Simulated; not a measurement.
# Timings for Si16C15N: PBE, HSE06 and more

The system is a supercell of composition Si16C15N with a charge of +1 per cell. A run at the HSE06 level (32 atoms, 1×1×1 shifted k mesh) took 11 s, on 8 threads of an Arm Neoverse V2, building on an earlier run. Every run below took under a minute.

Cell: 32 atoms, edges of 6.188, 6.188 and 10.129 Å, angles of 90°, 90° and 120°, 10.50 Å³ per atom. Single points with forces, run with an electronic-structure code. Settings: a 1×1×1 shifted k mesh; no spin polarisation. Each one ran with 8 threads of an Arm Neoverse V2.

| Method | Basis | Gap (eV) | Largest force (eV/Å) | Wall time | Notes |
| --- | --- | --- | --- | --- | --- |
| LDA | PAW (an earlier set), 420 eV | 3.97 | 0.047 | 1.6 s |  |
| PBE | PAW (an earlier set), 550 eV | 4.05 | 0.016 | 2.0 s |  |
| r²SCAN | PAW (an earlier set), 500 eV | 4.52 | 0.037 | 2.8 s |  |
| HSE06 | PAW (an earlier set), 420 eV | 5.20 | 0.098 | 11 s | started from an earlier run; also populations and analysis of states |

No ratio to PBE is drawn for r²SCAN or HSE06, since the runs differ in settings. From LDA to HSE06 the gap goes from 3.97 to 5.20 eV. At one k point in this cell, the results of HSE06 may be off.

The HSE06 run was launched with `dft run input.yaml --threads 8 --pin off --max-ram 19783MiB --backend cpu --events-out ev --progress --plain --runs-dir out`.

Each time is the wall time of a single run on a host shared with other jobs, which makes it rough. The program was a development build of December 2026, and later builds may differ in speed. Gaps lie between the cell's highest filled and lowest empty level on the k mesh. The 1×1×1 mesh is coarse, and a denser one would cost more. Results belong to these settings; their convergence is not shown here.
